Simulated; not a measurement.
# C5H8SSi at 2 levels of theory: results, times and hardware

C5H8SSi (SMILES C#CC1C[SiH2]SC1) has 15 atoms, and is taken here as neutral and with spin multiplicity 1. A run at the r²SCAN-D4/def2-SVP level (146 basis functions) took 1.9 s, on 4 threads of an Arm Neoverse V2.

Neighbour distances include: Si–S 2.14 Å, C–S 1.83 Å, Si–C 1.90 Å, C–C 1.20 to 1.53 Å. Single points, computed with an electronic-structure code. Each run used 4 threads of an Arm Neoverse V2.
- r²SCAN-D4 (def2-SVP, 146 functions; no search from other starts): 1.9 s; energy −882.45468 hartree
- HF (STO-3G, 51 functions): 0.18 s; energy −870.43569 hartree

No cost ratio is given, since the runs differ in settings.

The r²SCAN-D4/def2-SVP run was launched with `dft run input.yaml --threads 4 --pin off --max-ram 7830MiB --events-out events.jsonl --progress --plain --runs-dir runs`.

Times are wall-clock times, each measured once on a shared host, where other jobs can slow it. The times of the program are those of a development build of December 2026. Unless noted, its times include a search for a lower state from other starts. Results belong to these settings; their convergence is not shown here.
